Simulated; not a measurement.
# The cost of calculations on C5H10FN

C5H10FN (SMILES CCN(C)C=CF) has 17 atoms, and is taken here as neutral and with spin multiplicity 1. A run at the r²SCAN-D4/def2-SVP level (148 basis functions) needed 1.9 s, on 4 threads of an Arm Neoverse V1. Every run below took under ten seconds.

Neighbour distances: C–F 1.36 Å, C–N 1.37 to 1.44 Å, C–C 1.33 to 1.53 Å, C–H 1.08 to 1.10 Å. Single points, computed with an electronic-structure code. Each run used 4 threads of an Arm Neoverse V1.

| Method | Basis | Energy (hartree) | Wall time | Notes |
| --- | --- | --- | --- | --- |
| r²SCAN-D4 | def2-SVP (148 functions) | −350.64663 | 1.9 s | no search from other starts |
| HF | STO-3G (45 functions) | −344.58016 | 0.18 s |  |

No ratio is drawn from the two times, since the runs differ in settings.

The r²SCAN-D4/def2-SVP run was launched with `dft run input.yaml --threads 4 --pin off --max-ram 7830MiB --events-out events.jsonl --progress --plain --runs-dir runs`.

Each time is the wall time of a single run on a host shared with other jobs, which makes it rough. The times of the program are those of a development build of December 2026. Unless noted, its times include a search for a lower state from other starts. The results hold for the settings shown, and need not be converged.
